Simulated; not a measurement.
# What r²SCAN and CCSD(T) cost for C3H9Sn

C3H9Sn (SMILES C[CH2][SnH+][CH3]) has 13 atoms, and is taken here with a charge of +1 and with spin multiplicity 1. A run at the CCSD(T)/def2-SVP level (113 basis functions) finished in 22 s, on 2 threads of an Intel Xeon at 2.5 GHz (Skylake/Cascade Lake). Every run below took under a minute.

Neighbour distances: Sn–C 2.14 to 2.16 Å, C–C 1.53 Å, Sn–H 1.72 Å, C–H 1.10 Å. Single points, computed with an electronic-structure code. Settings: core potential. Each run used 2 threads of an Intel Xeon at 2.5 GHz (Skylake/Cascade Lake).
- PBE0 (def2-TZVPD, 248 functions; also forces): 17 s; energy −333.64809 hartree, HOMO–LUMO gap 5.15 eV
- MP2 (def2-TZVPP, 269 functions; 7 frozen orbitals): 15 s; energy −332.81635 hartree, correlation energy −0.83965 hartree
- CCSD(T) (def2-SVP, 113 functions; 7 frozen orbitals): 22 s; energy −332.44498 hartree, correlation energy −0.60888 hartree

No ratio to PBE0/def2-TZVPD is drawn for MP2/def2-TZVPP or CCSD(T)/def2-SVP, since the runs differ in settings.

Another geometry was used too. Neighbour distances: Sn–C 2.22 to 2.28 Å, C–C 1.51 Å, Sn–H 1.78 Å, C–H 1.09 Å. Single point, computed with an electronic-structure code. Settings: def2-SVP (113 functions); no search from other starts; core potential. r²SCAN-D4 took 3.3 s on 2 threads of an Intel Xeon at 2.5 GHz (Skylake/Cascade Lake). Result: energy −333.64398 hartree.

The CCSD(T)/def2-SVP run was launched with `dft run input.yaml --threads 2 --pin off --max-ram 4350MiB --events-out events.jsonl --progress --plain --runs-dir runs`.

Each time is the wall time of a single run on a shared host, where other jobs can slow it. The times of the program are those of a development build of December 2026. Unless noted, its times include a search for a lower state from other starts. The results hold for the settings shown, and need not be converged.
